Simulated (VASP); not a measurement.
# NbCo3: results and run times by method

The system is a crystal of composition NbCo3. A relaxation of cell and atoms at the r²SCAN level (4 atoms, 8×8×8 k mesh) finished in 16 min in VASP, with 1 MPI rank on an Intel Xeon.

Starting cell: 4 atoms, space group Pm-3m, edges of 3.614 Å, angles of 90°, 11.81 Å³ per atom. Relaxations of cell and atoms, run with VASP 6.6.1. Further output: populations. Settings: spin-polarised. Each run used 1 MPI rank on an Intel Xeon.
- PBEsol (plane waves to 600 eV with PAW (Co, Nb_sv); 7×7×7 mesh): 2.7 min; relaxed volume 11.53 Å³/atom, no gap
- r²SCAN (plane waves to 660 eV with PAW (Co, Nb_sv); 8×8×8 mesh): 16 min; relaxed volume 11.73 Å³/atom, no gap

No cost ratio is given, since the runs differ in settings. The time of r²SCAN includes a first relaxation with PBE, which took 3.6 min.

Each step of the r²SCAN run was launched with `mpirun -np 1 vasp_std > vasp.out`.

Each time is the wall time of a single run on a host shared with other jobs, which makes it rough. Some runs may not have reached the lowest state. The results hold for the settings shown, and need not be converged.
